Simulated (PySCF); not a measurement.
# C6H11ClO at 2 levels of theory: results, times and hardware

C6H11ClO (SMILES C=CC(C)(O)CCCl) has 19 atoms, and is taken here as neutral and with spin multiplicity 1. A run at the M06-2X/ma-def2-SVP level (203 basis functions) needed 84 s in PySCF, on 1 thread of an Intel Xeon at 2.5 GHz. Every run below took under five minutes.

Neighbour distances include: C–Cl 1.79 Å, C–O 1.42 Å, C–C 1.32 to 1.55 Å, O–H 0.96 Å. Single points, run with PySCF 2.14.0 (with in-house routines). Settings: density fitting. Hardware for each run: 1 thread of an Intel Xeon at 2.5 GHz.
- TPSS-D3(BJ) (def2-SV(P), 138 functions): 65 s; energy −770.35026 hartree, HOMO–LUMO gap 5.63 eV, dipole 0.98 D
- M06-2X (ma-def2-SVP, 203 functions): 84 s; energy −770.13953 hartree, HOMO–LUMO gap 9.35 eV, dipole 1.13 D

No cost ratio is given, since the runs differ in settings.

Times are wall-clock times, each measured once on a host shared with other jobs, which makes it rough. Results belong to these settings; their convergence is not shown here.
